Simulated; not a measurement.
# What r²SCAN and CCSD(T) cost for SiPH5S

SiPH5S (SMILES P[SiH2]S) has 8 atoms, and is taken here as neutral and with spin multiplicity 1. A run at the CCSD(T)/def2-TZVP level (141 basis functions) needed 8.7 s, on 1 thread of an Intel Xeon 6975P-C (Granite Rapids). Every run below took under ten seconds.

Neighbour distances include: Si–S 2.15 Å, Si–P 2.27 Å, S–H 1.35 Å, P–H 1.43 Å. Single points, run with an electronic-structure code. Hardware for each run: 1 thread of an Intel Xeon 6975P-C (Granite Rapids).
- PBE0 (def2-TZVPD, 177 functions; also forces): 5.1 s; energy −1031.71172 hartree, HOMO–LUMO gap 6.98 eV, dipole 0.90 D
- CCSD(T) (def2-TZVP, 141 functions; 15 frozen orbitals): 8.7 s; energy −1030.69973 hartree, correlation energy −0.52294 hartree

No ratio is drawn from the two times, since the runs differ in settings.

Another geometry was used too. Neighbour distances include: Si–S 2.15 Å, Si–P 2.24 Å, S–H 1.33 Å, P–H 1.38 Å. Single point, computed with an electronic-structure code. Settings: def2-SVP (79 functions); no search from other starts. r²SCAN-D4 took 1.1 s on 1 thread of an Intel Xeon 6975P-C (Granite Rapids). Result: energy −1031.66046 hartree, HOMO–LUMO gap 5.81 eV.

The CCSD(T)/def2-TZVP run was launched with `dft run input.yaml --threads 1 --pin off --max-ram 2610MiB --events-out events.jsonl --progress --plain --runs-dir runs`.

Each time is the wall time of a single run on a shared host, where other jobs can slow it. The program was a development build of December 2026, and later builds may differ in speed. Unless noted, its times include a search for a lower state from other starts. Results belong to these settings; their convergence is not shown here.
